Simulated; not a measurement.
# The cost of calculations on GeSi2H2F

GeSi2H2F has 6 atoms, and is taken here as neutral and with spin multiplicity 2. A run at the r²SCAN-D4/def2-SVP level (92 basis functions) finished in 4.5 s, on 2 threads of an Intel Xeon Platinum 8375C (Ice Lake).

Neighbour distances: Ge–Si 2.44 to 2.86 Å, Ge–F 1.88 Å, Si–Si 2.26 Å, Si–H 1.50 to 1.51 Å. Single points, computed with an electronic-structure code. Settings: unrestricted. Hardware for each run: 2 threads of an Intel Xeon Platinum 8375C (Ice Lake).
- r²SCAN-D4 (def2-SVP, 92 functions; no search from other starts): 4.5 s; energy −2756.33215 hartree
- HF (STO-3G, 43 functions): 3.6 s; energy −2721.96079 hartree

No cost ratio is given, since the runs differ in settings. ⟨S²⟩ of the unrestricted determinant reaches 1.04, against 0.75 for a pure spin state.

The r²SCAN-D4/def2-SVP run was launched with `dft run input.yaml --threads 2 --pin off --max-ram 4350MiB --events-out events.jsonl --progress --plain --runs-dir runs`.

Each time is the wall time of a single run on a host shared with other jobs, which makes it rough. The times of the program are those of a development build of December 2026. Unless noted, its times include a search for a lower state from other starts. Results belong to these settings; their convergence is not shown here.
